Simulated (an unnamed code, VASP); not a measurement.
# Timings for GaB2: r²SCAN

The system is a crystal of composition GaB2. A relaxation of cell and atoms at the r²SCAN level (3 atoms, 12×12×6 k mesh) needed 18 s in the unnamed code, on 1 thread of an Intel Xeon at 2.7 GHz.

Starting cell: 3 atoms, space group P6/mmm, edges of 2.847, 2.847 and 3.193 Å, angles of 90°, 90° and 120°, 7.47 Å³ per atom. Relaxation of cell and atoms, computed with the unnamed code. Settings: plane waves to 500 eV with PAW; a 12×12×6 k mesh; no spin polarisation. r²SCAN took 18 s on 1 thread of an Intel Xeon at 2.7 GHz. Result: relaxed volume 9.34 Å³/atom, no gap.

Another cell: 3 atoms, space group P6/mmm, edges of 3.070, 3.070 and 3.524 Å, angles of 90°, 90° and 120°, 9.59 Å³ per atom. Single point with forces, stress and fields on a grid, run with VASP 6.6.1. Settings: plane waves to 520 eV with PAW (B, Ga_d); a 9×9×6 k mesh; no spin polarisation; PBE with 1 MPI rank on an Intel Xeon Platinum 8488C (Sapphire Rapids). Result: no gap, pressure 0.2 GPa.

The r²SCAN run was launched with `dft run input.yaml --threads 1 --pin off --max-ram 2560MiB --backend cpu --events-out ev --progress --plain --runs-dir out`.

Each time is the wall time of a single run on a host shared with other jobs, which makes it rough. The unnamed code was a development build of December 2026, and later builds may differ in speed. Results belong to these settings; their convergence is not shown here.
